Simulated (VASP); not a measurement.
# BP (F-43m) in VASP: a series of runs, part 2 of 2

VASP 6.6.1.

## 3. Elastic constants, PBEsol

This run uses another cell than the first one, of 10.69 Å³/atom, 0.908 times its volume.

INCAR reads:

```
SYSTEM = BP
PREC     = Accurate       ! precision mode
ENCUT    = 600            ! plane-wave cutoff, eV
EDIFF    = 1E-8           ! SCF threshold, eV
ISMEAR   = 0              ! smearing method
SIGMA    = 0.01           ! smearing width, eV
LREAL    = .False.        ! projectors in reciprocal space
LASPH    = .True.         ! aspherical terms in the spheres
NELM     = 80             ! most SCF steps
ALGO     = Normal         ! electronic algorithm
ISIF     = 3              ! what is computed and relaxed
LWAVE    = .False.        ! write WAVECAR
LCHARG   = .True.         ! write CHGCAR
GGA      = PS             ! functional
NBANDS   = 11             ! bands
IBRION   = 6              ! ionic algorithm
NFREE    = 2            
POTIM    = 0.015          ! step
NSW      = 1              ! ionic steps
```

KPOINTS reads:

```
regular mesh
0
Gamma
  10 10 10
  0 0 0
```

POSCAR reads:

```
BP
1.0
    0.0000000000      2.2030697047      2.2030697047
    2.2030697047      0.0000000000      2.2030697047
    2.2030697047      2.2030697047      0.0000000000
B P
1 1
Direct
    0.0000000000      0.0000000000      0.0000000000
    0.7500000000      0.7500000000      0.7500000000
```

Potentials or basis: VASP PAW PBE potentials, release 64 (B, P).

On the command line:

```console
cat potpaw_PBE.64/B/POTCAR potpaw_PBE.64/P/POTCAR > POTCAR
mpirun -np 1 vasp_std > vasp.out
```

OUTCAR:

```text
SYSTEM = BP
   PREC = Accurate
   ENCUT = 600
   EDIFF = 1E-8
   ISMEAR = 0
   LREAL = .False.
   LASPH = .True.
   NELM = 80
   ISIF = 3
   GGA = PS
   IBRION = 6
   NFREE = 2
   POTIM = 0.015
   NSW = 1

 ion  position               nearest neighbor table
   1  0.000  0.000  0.000-   2 1.91   2 1.91   2 1.91   2 1.91
   2  0.750  0.750  0.750-   1 1.91   1 1.91   1 1.91   1 1.91

  LATTYP: Found a face centered cubic cell.
 ALAT       =     4.4061394094

  Lattice vectors:

 A1 = (   0.0000000000,   2.2030697047,   2.2030697047)
 A2 = (   2.2030697047,   0.0000000000,   2.2030697047)
 A3 = (   2.2030697047,   2.2030697047,   0.0000000000)

Analysis of symmetry for initial positions (statically):
=====================================================================
 Subroutine PRICEL returns:
 Original cell was already a primitive cell.

 Routine SETGRP: Setting up the symmetry group for a
 face centered cubic supercell.

 Subroutine GETGRP returns: Found 24 space group operations
 (whereof 24 operations were pure point group operations)
 out of a pool of 48 trial point group operations.

The static configuration has the point symmetry T_d .

Analysis of symmetry for dynamics (positions and initial velocities):
[... 705 lines left out ...]
  -------------------------------------------------------------------------------------
  Total        2.0165746      2.0221162      2.0221162      0.0000000     -0.1755991      0.0000000
  in kB      151.0811105    151.4962826    151.4962826      0.0000000    -13.1558302      0.0000000
  external PRESSURE =     151.3578919 kB  Pullay stress =       0.0000000 kB
[... 17 lines left out ...]
  FREE ENERGIE OF THE ION-ELECTRON SYSTEM (eV)
  ---------------------------------------------------
  free  energy   TOTEN  =       -13.5958147358 eV

  energy  without entropy=      -13.5958147358  energy(sigma->0) =      -13.59581474

 INTERNAL STRAIN TENSORS FROM STRAINED CELLS
 ============================================

 INTERNAL STRAIN TENSOR FOR ION    1 for displacements in x,y,z  (eV/Angst):
          X           Y           Z          XY          YZ          ZX
  --------------------------------------------------------------------------------
  x     0.00000     0.00000     0.00000     0.00000   -11.70865     0.00000
  y     0.00000    -0.00000     0.00000     0.00000    -0.00000   -11.70869
  z     0.00000    -0.00000     0.00000   -11.70794     0.00000     0.00000

 INTERNAL STRAIN TENSORS FROM DISPLACED ATOMS
 ============================================

 INTERNAL STRAIN TENSOR FOR ION    1 for displacements in x,y,z  (eV/Angst):
          X           Y           Z          XY          YZ          ZX
  --------------------------------------------------------------------------------
  x     0.00000    -0.00000    -0.00000     0.00000   -11.71175     0.00000
  y    -0.00000     0.00000    -0.00000     0.00000     0.00000   -11.71175
  z    -0.00000    -0.00000     0.00000   -11.71175     0.00000     0.00000

 INTERNAL STRAIN TENSOR FOR ION    2 for displacements in x,y,z  (eV/Angst):
          X           Y           Z          XY          YZ          ZX
  --------------------------------------------------------------------------------
  x     0.00000     0.00000     0.00000     0.00000    11.70252     0.00000
  y    -0.00000     0.00000    -0.00000     0.00000     0.00000    11.70252
  z     0.00000     0.00000     0.00000    11.70252     0.00000     0.00000

 Eigenvectors and eigenvalues of the dynamical matrix
 ----------------------------------------------------

   1 f  =   26.224318 THz   164.772247 2PiTHz  874.749074 cm-1   108.455014 meV
             X         Y         Z           dx          dy          dz
      0.000000  0.000000  0.000000    -0.860983    0.000000    0.000000
      3.304605  3.304605  3.304605     0.508633    0.000000    0.000000
[... 21 lines left out ...]
   6 f/i=    0.000650 THz     0.004086 2PiTHz    0.021691 cm-1     0.002689 meV
             X         Y         Z           dx          dy          dz
      0.000000  0.000000  0.000000     0.000000   -0.508633    0.000000
      3.304605  3.304605  3.304605     0.000000   -0.860983    0.000000

--------------------------------------------------------------------------------------------------------

 ELASTIC MODULI CONTR FROM IONIC RELAXATION (kBar)
 Direction    XX          YY          ZZ          XY          YZ          ZX
 --------------------------------------------------------------------------------
 XX          -0.0000      0.0000      0.0000     -0.0000      0.0000     -0.0000
 YY           0.0000     -0.0000      0.0000     -0.0000     -0.0000      0.0000
 ZZ           0.0000      0.0000     -0.0000      0.0000     -0.0000     -0.0000
 XY          -0.0000     -0.0000      0.0000   -455.3643     -0.0000      0.0000
 YZ           0.0000     -0.0000     -0.0000     -0.0000   -455.3643     -0.0000
 ZX          -0.0000      0.0000     -0.0000      0.0000     -0.0000   -455.3643
 --------------------------------------------------------------------------------

 TOTAL ELASTIC MODULI (kBar)
 Direction    XX          YY          ZZ          XY          YZ          ZX
 --------------------------------------------------------------------------------
 XX        3956.4518   1151.3539   1151.3539     -0.0000      0.0000     -0.0000
 YY        1151.3539   3956.4518   1151.3539     -0.0000     -0.0000      0.0000
 ZZ        1151.3539   1151.3539   3956.4518      0.0000     -0.0000     -0.0000
 XY          -0.0000     -0.0000      0.0000   2135.4400     -0.0000      0.0000
 YZ           0.0000     -0.0000     -0.0000     -0.0000   2135.4400     -0.0000
 ZX          -0.0000      0.0000     -0.0000      0.0000     -0.0000   2135.4400
 --------------------------------------------------------------------------------
```

OSZICAR:

```text
N       E                     dE             d eps       ncg     rms          rms(c)
DAV:   1     0.116734037586E+02    0.11673E+02   -0.45695E+03  1034   0.756E+02
DAV:   2    -0.138145120395E+02   -0.25488E+02   -0.24239E+02  1372   0.121E+02
DAV:   3    -0.145053061346E+02   -0.69079E+00   -0.68883E+00  1304   0.173E+01
[... 175 lines left out ...]
DAV:   2    -0.135959010814E+02   -0.90620E-03   -0.10958E-02  4566   0.741E-01    0.126E-01
DAV:   3    -0.135958149260E+02    0.86155E-04   -0.17663E-04  4276   0.870E-02    0.223E-02
DAV:   4    -0.135958155505E+02   -0.62449E-06   -0.13735E-05  4688   0.273E-02    0.547E-03
DAV:   5    -0.135958147268E+02    0.82371E-06   -0.19098E-06  4365   0.782E-03    0.127E-03
DAV:   6    -0.135958147358E+02   -0.90524E-08   -0.31826E-07  4587   0.346E-03    0.575E-04
DAV:   7    -0.135958147358E+02    0.16485E-10   -0.18076E-08  3460   0.863E-04
  17 F= -.13595815E+02 E0= -.13595815E+02  d E =-.168306E-40
```

stdout:

```text
POSCAR found type information on POSCAR B P
 POSCAR found :  2 types and       2 ions
 scaLAPACK will be used
 -----------------------------------------------------------------------------
|                                                                             |
|                                                                             |
|     You enforced a specific xc type in the INCAR file but a different       |
|     I HOPE YOU KNOW WHAT YOU ARE DOING!                                     |
[... 32 lines left out ...]
 Finite differences progress:
 bond charge predicted
 Finite differences progress:
 bond charge predicted
 Finite differences progress:
 bond charge predicted
 Finite differences progress:
 bond charge predicted
 Finite differences progress:
 bond charge predicted
 Finite differences progress:
 bond charge predicted
 Finite differences progress:
```

Wall time 11 min (1 thread of AMD EPYC 9R45 (Zen 5), shared host); peak memory 0.23 GiB.

Results:

| Property | Result |
| --- | --- |
| Elastic constants C11, C12, C44 | 411, 130, 214 GPa |
| Voigt bulk modulus | 224 GPa |
| Highest phonon frequency at Γ, LO-TO splitting left out | 875 cm⁻¹ |

Phonon frequencies in cm⁻¹ (negative: imaginary):
```tsv
q point	frequencies
(0.000, 0.000, 0.000)	0 0 0 875 875 875
```

Elastic tensor in Voigt notation (GPa, in the Cartesian axes of the cell as first typed):
```
411 130 130   0   0   0
130 411 130   0   0   0
130 130 411   0   0   0
  0   0   0 214   0   0
  0   0   0   0 214   0
  0   0   0   0   0 214
```

Clamped-ion elastic tensor (GPa):
```
411 130 130   0   0   0
130 411 130   0   0   0
130 130 411   0   0   0
  0   0   0 259   0   0
  0   0   0   0 259   0
  0   0   0   0   0 259
```

On the elastic constants: the cell is under a pressure of 15.1 GPa, the mean of the first three numbers on the first "in kB" line of OUTCAR. That line isn't among those quoted here. By convention, VASP's IBRION = 6 tables give the curvature of the energy in logarithmic strain, while the moduli and stability follow from the slopes of stress against strain. In a stressed cell the two differ by the pressure in the nine constants of the upper-left block (C11, C12, …, C33). So 15.1 GPa was added to those nine, and the others, such as C44, are unchanged. That makes C11 411 GPa in place of 396, and the Voigt bulk modulus 224 GPa in place of 209. The table in the OUTCAR excerpt is as VASP printed it.

Caveat: the cell is under stress, which shifts elastic constants; the PAW data sets were made with another functional, which shifts forces and pressure a little.

## 4. Phonons, PBEsol

This run uses another cell than the first one, of 11.48 Å³/atom, 0.975 times its volume.

INCAR reads:

```
PREC = Accurate ; ENCUT = 520
EDIFF = 1E-8 ; ISMEAR = 0
SIGMA = 0.01 ; LREAL = False
LASPH = True ; NELM = 60
ALGO = Normal ; ISIF = 2
LWAVE = False ; LCHARG = False
GGA = PS ; IBRION = 8
NSW = 1 ; LEPSILON = True
```

KPOINTS reads:

```
regular mesh
0
Gamma
  10 10 10
```

POSCAR reads:

```
BP
1.0
    0.0000000000      2.2557111197      2.2557111197
    2.2557111197      0.0000000000      2.2557111197
    2.2557111197      2.2557111197      0.0000000000
B P
1 1
Direct
    0.0000000000      0.0000000000      0.0000000000
    0.7500000000      0.7500000000      0.7500000000
```

Potentials or basis: VASP PAW PBE potentials, release 64 (B, P).

On the command line:

```console
cat potpaw_PBE.64/B/POTCAR potpaw_PBE.64/P/POTCAR > POTCAR
mpirun -np 1 vasp_std > vasp.out
```

OUTCAR:

```text
PREC = Accurate
   ENCUT = 520
   EDIFF = 1E-8
   ISMEAR = 0
   LREAL = False
   LASPH = True
   NELM = 60
   ISIF = 2
   GGA = PS
   IBRION = 8
   NSW = 1
   LEPSILON = True

 ion  position               nearest neighbor table
   1  0.000  0.000  0.000-   2 1.95   2 1.95   2 1.95   2 1.95
   2  0.750  0.750  0.750-   1 1.95   1 1.95   1 1.95   1 1.95

  LATTYP: Found a face centered cubic cell.
 ALAT       =     4.5114222394

  Lattice vectors:

 A1 = (   0.0000000000,   2.2557111197,   2.2557111197)
 A2 = (   2.2557111197,   0.0000000000,   2.2557111197)
 A3 = (   2.2557111197,   2.2557111197,   0.0000000000)

Analysis of symmetry for initial positions (statically):
=====================================================================
 Subroutine PRICEL returns:
 Original cell was already a primitive cell.

 Routine SETGRP: Setting up the symmetry group for a
[... 564 lines left out ...]

 SECOND DERIVATIVES (NOT SYMMETRIZED)
 ------------------------------------
               1X          1Y          1Z          2X          2Y          2Z
  1X   -19.599680    0.000000    0.000000   19.599680    0.000000    0.000000
  1Y     0.000000  -19.599680    0.000000    0.000000   19.599680    0.000000
  1Z     0.000000    0.000000  -19.599680    0.000000    0.000000   19.599680
  2X    19.599849    0.000000    0.000000  -19.599849    0.000000    0.000000
  2Y     0.000000   19.599849    0.000000    0.000000  -19.599849    0.000000
  2Z     0.000000    0.000000   19.599849    0.000000    0.000000  -19.599849

 Eigenvectors and eigenvalues of the dynamical matrix
 ----------------------------------------------------

   1 f  =   24.448619 THz   153.615201 2PiTHz  815.518135 cm-1   101.111317 meV
             X         Y         Z           dx          dy          dz
      0.000000  0.000000  0.000000     0.046473    0.845918    0.153402
      3.383567  3.383567  3.383567    -0.027456   -0.499763   -0.090629
[... 21 lines left out ...]
   6 f/i=    0.000046 THz     0.000290 2PiTHz    0.001539 cm-1     0.000191 meV
             X         Y         Z           dx          dy          dz
      0.000000  0.000000  0.000000     0.376919    0.332533    0.078002
      3.383567  3.383567  3.383567     0.637988    0.562858    0.132029

--------------------------------------------------------------------------------------------------------

 MACROSCOPIC STATIC DIELECTRIC TENSOR IONIC CONTRIBUTION
 ------------------------------------------------------
           0.126005    -0.000000    -0.000000
          -0.000000     0.126005    -0.000000
          -0.000000    -0.000000     0.126005
 ------------------------------------------------------

 ELASTIC MODULI CONTR FROM IONIC RELAXATION (kBar)
 Direction    XX          YY          ZZ          XY          YZ          ZX
 --------------------------------------------------------------------------------
 XX          -0.0000     -0.0000     -0.0000     -0.0000      0.0000     -0.0000
 YY          -0.0000     -0.0000     -0.0000     -0.0000     -0.0000      0.0000
 ZZ          -0.0000     -0.0000     -0.0000      0.0000     -0.0000     -0.0000
 XY          -0.0000     -0.0000      0.0000   -226.4820      0.0000      0.0000
 YZ           0.0000     -0.0000     -0.0000      0.0000   -226.4820      0.0000
 ZX          -0.0000      0.0000     -0.0000      0.0000      0.0000   -226.4820
 --------------------------------------------------------------------------------

 PIEZOELECTRIC TENSOR IONIC CONTR  for field in x, y, z        (C/m^2)
          XX          YY          ZZ          XY          YZ          ZX
  --------------------------------------------------------------------------------
  x    -0.00000     0.00000     0.00000    -0.00000     0.15896     0.00000
  y     0.00000    -0.00000     0.00000     0.00000    -0.00000     0.15896
  z     0.00000     0.00000    -0.00000     0.15896    -0.00000    -0.00000
```

OSZICAR:

```text
N       E                     dE             d eps       ncg     rms          rms(c)
DAV:   1     0.102495270267E+02    0.10250E+02   -0.42214E+03   752   0.911E+02
[... 151 lines left out ...]
RMM:   5    -0.407046007922E-01    0.36701E-04    0.22244E-07  4633   0.767E-03    0.400E-03
RMM:   6    -0.406980841757E-01    0.65166E-05    0.32923E-06  4555   0.119E-03    0.243E-03
RMM:   7    -0.406980196686E-01    0.64507E-07    0.19606E-07  4597   0.672E-04    0.107E-04
RMM:   8    -0.406971847056E-01    0.83496E-06    0.16896E-07  4700   0.132E-04    0.266E-05
RMM:   9    -0.406970700323E-01    0.11467E-06    0.37707E-08  4783   0.406E-05    0.639E-06
RMM:  10    -0.406971064506E-01   -0.36418E-07   -0.59996E-08  4790   0.107E-05    0.969E-06
RMM:  11    -0.406970981368E-01    0.83138E-08   -0.21646E-08  4208   0.357E-06    0.955E-07
 Linear response finished
```

It took 4 min on 1 thread of Intel Xeon Platinum 8259CL at 2.50GHz (Skylake/Cascade Lake), shared host; peak memory 0.2 GiB.

What came out:

- Electronic dielectric tensor (diagonal): 9.43
- Born charges (mean of the diagonal): B -0.56; P +0.56 e
- Highest phonon frequency at Γ, LO-TO splitting left out: 816 cm⁻¹

Phonon frequencies in cm⁻¹ (negative: imaginary):
```csv
q point,frequencies
"(0.000, 0.000, 0.000)",0 0 0 816 816 816
```

Electronic dielectric tensor:
```
9.43 0.00 0.00
0.00 9.43 0.00
0.00 0.00 9.43
```

Born effective charge tensors (e):
atom 1, B
```
-0.56  0.00  0.00
 0.00 -0.56  0.00
 0.00  0.00 -0.56
```
atom 2, P
```
0.56 0.00 0.00
0.00 0.56 0.00
0.00 0.00 0.56
```

Caveat: the atoms weren't relaxed first, which shifts response properties; the PAW data sets were made with another functional, which shifts forces and pressure a little.
